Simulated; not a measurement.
# La2AuAgSb4 at 3 levels of theory: results, times and hardware

The system is a crystal of composition La2AuAgSb4. A relaxation of cell and atoms at the r²SCAN level (8 atoms, 8×8×4 k mesh) needed 2.1 min, on 4 threads of an Intel Xeon 6975P-C (Granite Rapids). Every run below took under five minutes.

Starting cell: 8 atoms, space group P-4m2, edges of 4.394, 4.394 and 11.043 Å, angles of 90°, 26.65 Å³ per atom. Relaxations of cell and atoms, run with an electronic-structure code. Settings: an 8×8×4 k mesh; no spin polarisation. Hardware for each run: 4 threads of an Intel Xeon 6975P-C (Granite Rapids).
- PBE (plane waves to 420 eV with PAW; also fields on a grid): 72 s; relaxed volume 26.73 Å³/atom, no gap
- PBEsol (plane waves to 420 eV with PAW): 64 s; relaxed volume 25.39 Å³/atom, no gap
- r²SCAN (plane waves to 500 eV with PAW): 2.1 min; relaxed volume 26.66 Å³/atom, no gap

No ratio to PBE is drawn for r²SCAN, since the runs differ in settings.

The r²SCAN run was launched with `dft run input.yaml --threads 4 --pin off --max-ram 6144MiB --backend cpu --events-out ev --progress --plain --runs-dir out`.

Times are wall-clock times, each measured once on a host shared with other jobs, which makes it rough. The times of the program are those of a development build of December 2026. Results belong to these settings; their convergence is not shown here.
